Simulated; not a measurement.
How long does HSE06 take for SrFe2As2?

The system is a periodic cell of composition SrFe2As2. A run at the HSE06 level (5 atoms, 4×4×4 k mesh) took 13 min, on 2 threads of an Intel Xeon Platinum 8488C (Sapphire Rapids).

Starting cell: 5 atoms, edges of 6.751, 6.739 and 3.923 Å, angles of 73.3°, 72.9° and 33.8°, 18.92 Å³ per atom. Relaxations of cell and atoms, run with an electronic-structure code. Settings: spin-polarised.

Method  Basis        k mesh  Relaxed volume (Å³/atom)  Gap (eV)  Net moment (μB)  Wall time  Hardware                                                 Notes
PBE     PAW, 420 eV  7×7×7   18.27                     none      0.00             87 s       2 threads, Intel Xeon Platinum 8488C (Sapphire Rapids)
revPBE  PAW, 420 eV  7×7×7   19.58                     none      4.45             2.0 min    2 threads, Intel Xeon Platinum 8488C (Sapphire Rapids)
r²SCAN  PAW, 500 eV  6×6×6   19.58                     none      6.27             11 min     2 threads, Intel Xeon at 2.5 GHz (Skylake/Cascade Lake)  also populations

No ratio to PBE is drawn for r²SCAN, since the runs differ in hardware and settings.

The cell is the same as at the start above. Single points with forces, stress and populations, computed with an electronic-structure code. Settings: plane waves to 420 eV with PAW; spin-polarised.

Method  k mesh  Gap (eV)  Pressure (GPa)  Largest force (eV/Å)  Net moment (μB)  Wall time  Hardware                                                Notes
PBE     6×6×6   none      −4.5            1.033                 1.41             4.6 min    1 thread, Arm Neoverse V2
HSE06   4×4×4   none      6.2             1.296                 5.91             13 min     2 threads, Intel Xeon Platinum 8488C (Sapphire Rapids)  also field gradients

No ratio is drawn from the two times, since the runs differ in hardware and settings. The forces show that the atoms are well away from equilibrium.

The HSE06 run was launched with:
    dft run input.yaml --threads 2 --pin off --max-ram 5120MiB --backend cpu --events-out ev --progress --plain --runs-dir out

Each time is the wall time of a single run on a shared host, where other jobs can slow it. The times of the program are those of a development build of December 2026. With spin, its times can include a search for a lower state. Some runs may not have reached the lowest state. Results belong to these settings; their convergence is not shown here.
